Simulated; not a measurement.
The cost of calculations on C3H7LiSn

C3H7LiSn has 12 atoms, and is taken here as neutral and with spin multiplicity 1. A run at the r²SCAN-D4/def2-SVP level (112 basis functions) finished in 3.0 s, on 2 threads of an Arm Neoverse V1. Every run below took under ten seconds.

Neighbour distances include: Sn–C 2.28 Å, Li–Sn 2.83 Å, C–C 1.33 to 1.50 Å, Li–C 2.37 Å. Single points, computed with an electronic-structure code. Each one ran with 2 threads of an Arm Neoverse V1.

Method     Basis                     Energy (hartree)  Wall time  Notes
r²SCAN-D4  def2-SVP (112 functions)  −340.20551        3.0 s      no search from other starts; core potential
HF         STO-3G (54 functions)     −6086.84826       0.52 s

No cost ratio is given, since the runs differ in settings.

The r²SCAN-D4/def2-SVP run was launched with:
    dft run input.yaml --threads 2 --pin off --max-ram 4350MiB --events-out events.jsonl --progress --plain --runs-dir runs

Times are wall-clock times, each measured once on a shared host, where other jobs can slow it. The program was a development build of December 2026, and later builds may differ in speed. Unless noted, its times include a search for a lower state from other starts. Results belong to these settings; their convergence is not shown here.
